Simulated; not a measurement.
How long does CCSDT(Q) take for CHAlGa?

CHAlGa has 4 atoms, and is taken here with a charge of +1 and with spin multiplicity 5, which need not be its ground state. A run at the CCSDT(Q)/cc-pVDZ level (64 basis functions) took 66 s, on 1 thread of an Arm Neoverse V1. Every run below took under five minutes.

Neighbour distances: Ga–Al 2.65 Å, Al–C 1.94 Å, Ga–H 1.89 Å, Al–H 1.87 Å. Single points, run with an electronic-structure code. Settings: unrestricted.

Method    Basis                    Energy (hartree)  Correlation energy (hartree)  Wall time  Hardware                                            Notes
PBE       cc-pVDZ (64 functions)   −2204.96050       –                             8.5 s      1 thread, Arm Neoverse V1
r²SCAN    cc-pVDZ (64 functions)   −2205.38128       –                             15 s       1 thread, Arm Neoverse V1                           also forces
HF        cc-pVDZ (64 functions)   −2203.16817       –                             6.5 s      1 thread, Arm Neoverse V1
B3LYP     cc-pVDZ (64 functions)   −2205.50850       –                             4.7 s      1 thread, Arm Neoverse V1
r²SCANh   cc-pVDZ (64 functions)   −2205.36757       –                             11 s       1 thread, Arm Neoverse V1
ωB97X-V   cc-pVDZ (64 functions)   −2205.18984       –                             17 s       1 thread, Arm Neoverse V1
B2PLYP    cc-pVDZ (64 functions)   −2204.86143       –                             8.0 s      1 thread, Arm Neoverse V1                           20 frozen orbitals
MP2       cc-pVDZ (64 functions)   −2203.30192       −0.13375                      4.4 s      1 thread, Arm Neoverse V1                           20 frozen orbitals
RPA@PBE   cc-pVDZ (64 functions)   −2203.44691       −0.32618                      11 s       1 thread, Arm Neoverse V1                           20 frozen orbitals
CCSD(T)   cc-pVDZ (64 functions)   −2203.34927       −0.18110                      23 s       1 thread, Arm Neoverse V1                           20 frozen orbitals; also forces
CCSD(T)   cc-pVTZ (121 functions)  −2203.46827       −0.21140                      18 s       1 × NVIDIA H100 + 2 threads, AMD EPYC 7R13 (Zen 3)  20 frozen orbitals; also forces
CCSDT(Q)  cc-pVDZ (64 functions)   −2203.35138       −0.18321                      66 s       1 thread, Arm Neoverse V1                           20 frozen orbitals

No ratio to PBE/cc-pVDZ is drawn for the higher levels, because of different hardware or settings or searches for a lower state. CCSDT(Q)/cc-pVDZ lies 2.11 millihartree below CCSD(T)/cc-pVDZ.

The CCSDT(Q)/cc-pVDZ run was launched with:
    dft run in.yaml --threads 1 --pin off --events-out ev --progress --plain --max-ram 2393MiB

Times are wall-clock times, each measured once on a host shared with other jobs, which makes it rough. Other jobs may have used the GPU too. The times of the program are those of a development build of December 2026. Unless noted, its times include a search for a lower state from other starts. The results hold for the settings shown, and need not be converged.
